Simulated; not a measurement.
C2H6FNOW: results and run times by method

C2H6FNOW (SMILES C[N]=[W]([CH3])(=[O])[F]) has 12 atoms, and is taken here as neutral and with spin multiplicity 1. A run at the CCSD(T)/def2-SVP level (132 basis functions) needed 34 s, on 4 threads of an Arm Neoverse V2.

Neighbour distances include: W–F 1.88 Å, W–O 1.70 Å, W–N 1.74 Å, W–C 2.11 Å. Single points, computed with an electronic-structure code. Settings: core potential. Each run used 4 threads of an Arm Neoverse V2.

Method      Basis                       Energy (hartree)  Correlation energy (hartree)  HOMO–LUMO gap (eV)  Dipole (D)  Wall time  Notes
LDA         def2-TZVPP (295 functions)  −374.57022        –                             3.76                –           1.8 s
revPBE-D4   def2-TZVPP (295 functions)  −377.04179        –                             3.86                –           3.0 s
B97M-V      def2-TZVPP (295 functions)  −376.96053        –                             4.29                –           16 s
r²SCAN-D4   def2-TZVPP (295 functions)  −376.91853        –                             4.21                2.44        8.0 s      also forces
HSE06-D4    def2-TZVPP (295 functions)  −376.66460        –                             5.21                –           4.9 s
PBE0-D4     def2-TZVPP (295 functions)  −376.68028        –                             5.99                –           4.4 s
r²SCAN0-D4  def2-TZVPP (295 functions)  −376.79609        –                             6.25                –           7.5 s
PBE-QIDH    def2-TZVPP (295 functions)  −376.53481        –                             –                   –           10 s       5 frozen orbitals
MP2         def2-TZVPP (295 functions)  −376.17366        −1.57129                      –                   –           6.5 s      5 frozen orbitals
RPA@PBE     def2-TZVPP (295 functions)  −376.82352        −2.31629                      –                   –           12 s       5 frozen orbitals
CCSD(T)     def2-SVP (132 functions)    −375.44789        −1.25566                      –                   –           34 s       5 frozen orbitals

At the same numerical settings on the same kind of machine, PBE-QIDH/def2-TZVPP took about 5.7 times as long as LDA/def2-TZVPP, MP2/def2-TZVPP about 3.7 times and RPA@PBE/def2-TZVPP about 6.6 times. No ratio to LDA/def2-TZVPP is drawn for r²SCAN-D4/def2-TZVPP or CCSD(T)/def2-SVP, since the runs differ in settings.

The CCSD(T)/def2-SVP run was launched with:
    dft run in.yaml --threads 4 --pin off --events-out ev --progress --plain --max-ram 11315MiB

Times are wall-clock times, each measured once on a host shared with other jobs, which makes it rough. The program was a development build of December 2026, and later builds may differ in speed. Unless noted, its times include a search for a lower state from other starts. Results belong to these settings; their convergence is not shown here.
